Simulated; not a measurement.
# Timings for WCd15Si16P32: PBEsol and HSE06

The system is a supercell of composition WCd15Si16P32. A run at the HSE06 level (64 atoms, 1×1×1 shifted k mesh) needed 34 s, on one NVIDIA GB300 GPU and 8 threads of an Arm Neoverse V2. Every run below took under a minute.

Cell: 64 atoms, edges of 11.289, 11.289 and 10.501 Å, angles of 90°, 20.91 Å³ per atom. Single point with forces, populations and analysis of states, computed with an electronic-structure code. Settings: plane waves to 420 eV with PAW; a 1×1×1 shifted k mesh; no spin polarisation; symmetry off. HSE06 took 34 s on one NVIDIA GB300 GPU and 8 threads of an Arm Neoverse V2. Result: gap 1.34 eV, largest force 0.397 eV/Å.

Starting cell: 64 atoms, edges of 11.289, 11.289 and 10.501 Å, angles of 90°, 20.91 Å³ per atom. Its atoms' positions may differ from those above. Relaxation of the atoms, computed with an electronic-structure code. Further output: populations. Settings: plane waves to 420 eV with PAW; a 1×1×1 shifted k mesh; no spin polarisation; symmetry off. PBEsol took 7.2 s on one NVIDIA GB300 GPU and 8 threads of an Arm Neoverse V2. Result: gap 0.62 eV.

The HSE06 run was launched with `dft run in.yaml --threads 8 --pin off --max-ram 118750MiB --runs-dir r --events-out ev --progress --plain --backend cuda --devices 0,`.

Each time is the wall time of a single run on a shared host, where other jobs can slow it. Other jobs may have used the GPU too. The program was a development build of December 2026, and later builds may differ in speed. Gaps lie between the cell's highest filled and lowest empty level on the k mesh. Results belong to these settings; their convergence is not shown here.
